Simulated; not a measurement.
# The cost of calculations on Si3NH7S

Si3NH7S has 12 atoms, and is taken here as neutral and with spin multiplicity 1. A run at the r²SCAN-D4/def2-SVP level (121 basis functions) took 6.0 s, on 2 threads of an AMD EPYC (Zen 3).

Neighbour distances include: Si–S 2.15 Å, Si–Si 2.75 Å, Si–N 1.74 Å, S–H 1.32 Å. Single points, run with an electronic-structure code. Hardware for each run: 2 threads of an AMD EPYC (Zen 3).

| Method | Basis | Energy (hartree) | Wall time | Notes |
| --- | --- | --- | --- | --- |
| r²SCAN-D4 | def2-SVP (121 functions) | −1325.08178 | 6.0 s | no search from other starts |
| HF | STO-3G (48 functions) | −1307.82751 | 0.86 s |  |

No ratio is drawn from the two times, since the runs differ in settings.

The r²SCAN-D4/def2-SVP run was launched with `dft run input.yaml --threads 2 --pin off --max-ram 4350MiB --events-out events.jsonl --progress --plain --runs-dir runs`.

Each time is the wall time of a single run on a shared host, where other jobs can slow it. The times of the program are those of a development build of December 2026. Unless noted, its times include a search for a lower state from other starts. The results hold for the settings shown, and need not be converged.
